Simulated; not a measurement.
CH5BO: results and run times by method

CH5BO has 8 atoms, and is taken here as neutral and with spin multiplicity 1. A run at the CCSD(T)/def2-TZVPP level (163 basis functions) finished in 23 s, on 2 threads of an Arm Neoverse V1.

Neighbour distances include: C–O 1.50 Å, B–O 1.33 Å, B–C 1.51 Å, C–H 1.09 Å. No bond of normal length joins CH3BO and H2, which come within 2.62 Å. Single points, run with an electronic-structure code. Hardware for each run: 2 threads of an Arm Neoverse V1.

Method     Basis                       Energy (hartree)  Correlation energy (hartree)  HOMO–LUMO gap (eV)  Wall time  Notes
LDA        def2-TZVPP (163 functions)  −139.96135        –                             –                   0.80 s
PBE-D4     def2-TZVPP (163 functions)  −141.01418        –                             –                   1.3 s
B97M-V     def2-TZVPP (163 functions)  −141.18158        –                             –                   6.0 s
r²SCAN-D4  def2-TZVPP (163 functions)  −141.11152        –                             –                   2.3 s
HF         STO-3G (20 functions)       −138.46073        –                             –                   0.10 s
B3LYP-D4   def2-TZVPP (163 functions)  −141.21205        –                             –                   1.8 s
PBE0-D4    def2-TZVPP (163 functions)  −141.02383        –                             7.86                1.7 s
ωB97M-V    def2-TZVPP (163 functions)  −141.12663        –                             –                   5.5 s
PBE-QIDH   def2-TZVPP (163 functions)  −141.00043        –                             –                   2.9 s      3 frozen orbitals
MP2        def2-QZVPP (321 functions)  −140.90338        −0.56913                      –                   10 s       3 frozen orbitals
RPA@PBE    def2-TZVPP (163 functions)  −141.18024        −0.88531                      –                   2.9 s      3 frozen orbitals
CCSD(T)    def2-TZVPP (163 functions)  −140.90574        −0.57875                      –                   23 s       3 frozen orbitals

At the same numerical settings on the same kind of machine, PBE-QIDH/def2-TZVPP took about 2.2 times as long as PBE-D4/def2-TZVPP, RPA@PBE/def2-TZVPP about 2.2 times and CCSD(T)/def2-TZVPP about 17 times. No ratio to PBE-D4/def2-TZVPP is drawn for MP2/def2-QZVPP, since the runs differ in settings.

The CCSD(T)/def2-TZVPP run was launched with:
    dft run in.yaml --threads 2 --pin off --events-out ev --progress --plain --max-ram 4352MiB

Times are wall-clock times, each measured once on a host shared with other jobs, which makes it rough. The times of the program are those of a development build of December 2026. Unless noted, its times include a search for a lower state from other starts. Results belong to these settings; their convergence is not shown here.
